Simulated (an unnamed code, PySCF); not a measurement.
The cost of calculations on C4H5

C4H5 (SMILES [CH]=C=CC) has 9 atoms, and is taken here as neutral and with spin multiplicity 2. A run at the CCSD(T)/def2-SVP level (81 basis functions) needed 34 s in the unnamed code, on 1 thread of an Intel Xeon at 2.5 GHz (Skylake/Cascade Lake).

Neighbour distances: C–C 1.23 to 1.50 Å, C–H 1.07 to 1.10 Å. Single points, run with the unnamed code. Settings: unrestricted. Hardware for each run: 1 thread of an Intel Xeon at 2.5 GHz (Skylake/Cascade Lake).

Method   Basis                       Energy (hartree)  Correlation energy (hartree)  Dipole (D)  Wall time  Notes
PBE0     def2-TZVPD (193 functions)  −155.18062        –                             0.67        21 s       also forces
MP2      def2-TZVPP (194 functions)  −154.94732        −0.59839                      –           16 s       4 frozen orbitals
CCSD(T)  def2-SVP (81 functions)     −154.74119        −0.56331                      –           34 s       4 frozen orbitals

No ratio to PBE0/def2-TZVPD is drawn for MP2/def2-TZVPP or CCSD(T)/def2-SVP, since the runs differ in settings. ⟨S²⟩ of the unrestricted determinant reaches 0.98, against 0.75 for a pure spin state.

Another geometry was used too. Neighbour distances: C–C 1.23 to 1.49 Å, C–H 1.07 to 1.10 Å. Single points, run with PySCF 2.14.0 (with in-house routines). Settings: def2-TZVP (154 functions); unrestricted; density fitting. Each one ran with 1 thread of an Arm Neoverse N1.

Method       Energy (hartree)  Dipole (D)
BP86-D3(BJ)  −155.38235        0.69
TPSS-D3(BJ)  −155.41534        0.64
PBE0-D3(BJ)  −155.18449        0.66

The CCSD(T)/def2-SVP run was launched with:
    dft run input.yaml --threads 1 --pin off --max-ram 2610MiB --events-out events.jsonl --progress --plain --runs-dir runs

Times are wall-clock times, each measured once on a host shared with other jobs, which makes it rough. The times of the unnamed code are those of a development build of December 2026. Unless noted, its times include a search for a lower state from other starts. Results belong to these settings; their convergence is not shown here.
